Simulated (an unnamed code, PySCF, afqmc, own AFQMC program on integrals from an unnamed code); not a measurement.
# How long does CCSDT take for CS?

CS (SMILES [C-]#[S+]) has 2 atoms, and is taken here as neutral and with spin multiplicity 1.

Neighbour distances: C–S 1.53 Å. Single points, computed with the unnamed code.

| Method | Basis | Energy (hartree) | Correlation energy (hartree) | HOMO–LUMO gap (eV) | Wall time | Hardware | Notes |
| --- | --- | --- | --- | --- | --- | --- | --- |
| SVWN5 | cc-pVTZ (64 functions) | −434.51857 | – | 3.88 | 1.0 s | 1 thread, Arm Neoverse V1 |  |
| revPBE | cc-pVTZ (64 functions) | −436.16383 | – | 4.05 | 1.5 s | 1 thread, Arm Neoverse V1 |  |
| r²SCAN | cc-pVTZ (64 functions) | −436.18814 | – | 4.54 | 3.3 s | 1 thread, Arm Neoverse V1 |  |
| HF | cc-pVTZ (64 functions) | −435.35269 | – | 14.24 | 0.58 s | 1 thread, Arm Neoverse V1 |  |
| B3LYP | cc-pVTZ (64 functions) | −436.25932 | – | 6.11 | 1.6 s | 1 thread, Arm Neoverse V1 |  |
| HSE06 | cc-pVTZ (64 functions) | −436.04042 | – | 5.79 | 1.8 s | 1 thread, Arm Neoverse V1 |  |
| PBE0 | cc-pVTZ (64 functions) | −436.04964 | – | 6.59 | 1.6 s | 1 thread, Arm Neoverse V1 |  |
| B2PLYP | cc-pVTZ (64 functions) | −436.08916 | – | – | 2.2 s | 1 thread, Arm Neoverse V1 | 6 frozen orbitals |
| MP2 | cc-pVTZ (64 functions) | −435.65549 | −0.30280 | – | 0.66 s | 1 thread, Arm Neoverse V1 | 6 frozen orbitals |
| RPA@PBE | cc-pVTZ (64 functions) | −435.83388 | −0.50243 | – | 2.3 s | 1 thread, Arm Neoverse V1 | 6 frozen orbitals |
| CCSD(T) | cc-pVTZ (64 functions) | −435.69255 | −0.33986 | – | 1.5 s | 1 thread, Arm Neoverse V1 | 6 frozen orbitals |
| CCSD(T) | aug-cc-pVTZ (95 functions) | −435.70150 | – | – | 1.4 s | 4 threads, Arm Neoverse V2 |  |
| CCSDT | 6-31G* (34 functions) | −435.57469 | −0.27064 | – | 0.82 s | 1 thread, Arm Neoverse V2 | 6 frozen orbitals |
| CCSDT(Q) | 6-31G* (34 functions) | −435.57554 | −0.27149 | – | 1.4 s | 1 thread, Arm Neoverse V2 | 6 frozen orbitals |
| CCSDTQ | STO-3G (14 functions) | −430.60442 | −0.13312 | – | 1.7 s | 1 thread, Intel Xeon 6975P-C (Granite Rapids) | 6 frozen orbitals |
| full CI | STO-3G (14 functions) | −430.60463 | – | – | 0.14 s | 1 thread, Intel Xeon 6975P-C (Granite Rapids) | 6 frozen orbitals |

At the same numerical settings on the same kind of machine, PBE0/cc-pVTZ took about 1.5 times as long as SVWN5/cc-pVTZ, B2PLYP/cc-pVTZ about 2.1 times and RPA@PBE/cc-pVTZ about 2.2 times. No ratio to SVWN5/cc-pVTZ is drawn for some of the others, because of different hardware or settings or a very short run. MP2/cc-pVTZ gives 89 % of the correlation energy of CCSD(T)/cc-pVTZ.

The geometry is the same as above. Single points, computed with PySCF 2.14.0. Hardware for each run: 1 thread of an Arm Neoverse V1.

| Method | Basis | Energy (hartree) | Correlation energy (hartree) | HOMO–LUMO gap (eV) | Dipole (D) | Notes |
| --- | --- | --- | --- | --- | --- | --- |
| PBE | cc-pVTZ (64 functions) | −436.02242 | – | 4.01 | 1.92 |  |
| r²SCAN | cc-pVTZ (64 functions) | −436.18815 | – | 4.54 | 1.90 |  |
| B3LYP | cc-pVTZ (64 functions) | −436.25932 | – | 6.11 | 1.88 |  |
| B2PLYP | cc-pVTZ (64 functions) | −436.08916 | – | – | – | 6 frozen orbitals |
| MP2 | STO-3G (14 functions) | −430.59412 | −0.12281 | – | – | 6 frozen orbitals |
| CISD | STO-3G (14 functions) | −430.58971 | −0.11841 | – | – | 6 frozen orbitals |
| G₀W₀@B3LYP | 6-31G* (32 functions) | – | – | 11.95 | – |  |
| CCSD(T) | cc-pVTZ (64 functions) | −435.69255 | −0.33986 | – | – | 6 frozen orbitals |
| CCSDT | cc-pVTZ (64 functions) | −435.69311 | −0.34042 | – | – | 6 frozen orbitals |

The GW gap is that between quasiparticle levels. CCSDT/cc-pVTZ lies 0.56 millihartree below CCSD(T)/cc-pVTZ.

Neighbour distances at the start: C–S 1.53 Å. Geometry optimisations, run with the unnamed code.

| Method | Basis | Energy (hartree) | Correlation energy (hartree) | Dipole (D) | Wall time | Hardware | Notes |
| --- | --- | --- | --- | --- | --- | --- | --- |
| PBE-D4 | def2-TZVPP (73 functions) | −436.02194 | – | 1.93 | 1.4 s | 2 threads, Intel Xeon Platinum 8488C (Sapphire Rapids) |  |
| r²SCAN-D4 | def2-TZVPP (73 functions) | −436.18599 | – | 1.94 | 2.5 s | 2 threads, Intel Xeon Platinum 8488C (Sapphire Rapids) |  |
| B3LYP-D4 | def2-TZVPP (73 functions) | −436.25871 | – | 1.95 | 1.3 s | 2 threads, Intel Xeon Platinum 8488C (Sapphire Rapids) |  |
| B2PLYP | def2-TZVPP (73 functions) | −436.08643 | – | – | 4.0 s | 2 threads, Intel Xeon Platinum 8488C (Sapphire Rapids) | 6 frozen orbitals |
| MP2 | def2-TZVPP (73 functions) | −435.65214 | −0.30296 | – | 1.5 s | 1 thread, AMD EPYC 9R45 (Zen 5) | 6 frozen orbitals |
| CCSD(T) | cc-pV(T+d)Z | −435.69571 | −0.34139 | – | 9.9 s | 2 threads, AMD EPYC 7R43 (Zen 3) | 6 frozen orbitals |

No ratio to PBE-D4/def2-TZVPP is drawn for the higher levels, because of different hardware or settings or possibly different numbers of steps.

Neighbour distances: C–S 1.53 Å. Single point, computed with afqmc (an in-house AFQMC program). Settings: def2-TZVP (68 functions); 10 correlated electrons; integrals made beforehand. AFQMC/CISD (phaseless, with the CISD trial state; statistical error 0.17 millihartree) result: energy −435.68848 hartree.

The CCSDT/cc-pVTZ run was launched with `OMP_NUM_THREADS=1 python job.py`.

Each time is the wall time of a single run on a host shared with other jobs, which makes it rough. The unnamed code was a development build of December 2026, and later builds may differ in speed. Unless noted, its times include a search for a lower state from other starts. The results hold for the settings shown, and need not be converged.
